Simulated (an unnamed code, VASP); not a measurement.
# Timings for Sr2TeS: PBE, G₀W₀@PBE and more

The system is a crystal of composition Sr2TeS. A run at the G₀W₀@PBE level (4 atoms, 4×4×2 k mesh) took 33 min in VASP, with 1 MPI rank on an Intel Xeon.

Cell: 4 atoms, space group P4/mmm, edges of 4.533, 4.533 and 6.414 Å, angles of 90°, 32.95 Å³ per atom. Single points, run with VASP 6.6.1. Settings: no spin polarisation.

| Method | Basis | k mesh | Gap (eV) | Pressure (GPa) | Wall time | Hardware | Notes |
| --- | --- | --- | --- | --- | --- | --- | --- |
| PBE | PAW (S, Sr_sv, Te), 500 eV | 4×4×2 | 1.93 | 0.5 | 47 s | 1 MPI rank, Intel Xeon | also forces, stress and fields on a grid |
| r²SCAN | PAW (S, Sr_sv, Te), 550 eV | 4×4×2 | 2.34 | 0.3 | 2.2 min | 1 MPI rank, Intel Xeon | also forces, stress and fields on a grid |
| HSE06 | PAW (S, Sr_sv, Te), 400 eV | 4×4×2 | 2.76 | 0.0 | 16 min | 1 MPI rank, Intel Xeon | also forces and stress |
| HSE06 | PAW (S, Sr_sv, Te), 400 eV | 4×4×4 | 2.76 | −0.2 | 34 min | 1 MPI rank, AMD EPYC (Zen 5) | also forces, stress and fields on a grid |
| G₀W₀@PBE | PAW (S_GW, Sr_sv_GW, Te_GW), 500 eV | 4×4×2 | 3.14 | – | 33 min | 1 MPI rank, Intel Xeon | 409 bands; screening to 120 eV; PRECFOCK = Fast |

No ratio to PBE is drawn for the higher levels, since the runs differ in hardware or settings. The 3.14 eV of G₀W₀@PBE is a quasiparticle gap; its starting point has 1.95 eV. The times of r²SCAN, HSE06 (4×4×2 mesh) and HSE06 (4×4×4 mesh) include a first step with PBE, which took 35 s, 21 s and 22 s. Of the 33 min for G₀W₀@PBE, the GW step itself took 21 min.

The cell is the same as above. Single points, computed with the unnamed code. Settings: no spin polarisation.

| Method | Basis | k mesh | Gap (eV) | Pressure (GPa) | Notes |
| --- | --- | --- | --- | --- | --- |
| PBE | PAW, 420 eV | 4×4×4 | 1.97 | 0.3 | also forces and stress |
| r²SCAN | PAW, 500 eV | 6×6×4 | 2.38 | 0.0 | also forces, stress and bands on a path |
| HSE06 | PAW, 420 eV | 4×4×2 | 2.76 | 0.0 | also forces, stress and bands on a path |
| G₀W₀@PBE | PAW, 420 eV | 4×4×2 | 3.23 | – | 910 empty bands; screening to 210 eV; contour deformation |

No ratio to PBE is drawn for r²SCAN, HSE06 or G₀W₀@PBE, since the runs differ in hardware or settings. The 3.23 eV of G₀W₀@PBE is a quasiparticle gap; its starting point has 1.96 eV.

Starting cell: 4 atoms, space group P4/mmm, edges of 4.544, 4.544 and 6.429 Å, angles of 90°, 33.18 Å³ per atom. Relaxation of cell and atoms, run with VASP 6.6.1. Settings: plane waves to 550 eV with PAW (S, Sr_sv, Te); a 6×6×4 k mesh; no spin polarisation. r²SCAN took 11 min with 1 MPI rank on an AMD EPYC (Zen 5). Result: relaxed volume 33.04 Å³/atom, gap 2.35 eV.

The time of r²SCAN includes a first relaxation with PBE, which took 87 s.

Each step of the G₀W₀@PBE (VASP) run was launched with `mpirun -np 1 vasp_std > vasp.out`.

Times are wall-clock times, each measured once on a shared host, where other jobs can slow it. Gaps are read on the k mesh, which can miss the band edges. The results hold for the settings shown, and need not be converged.
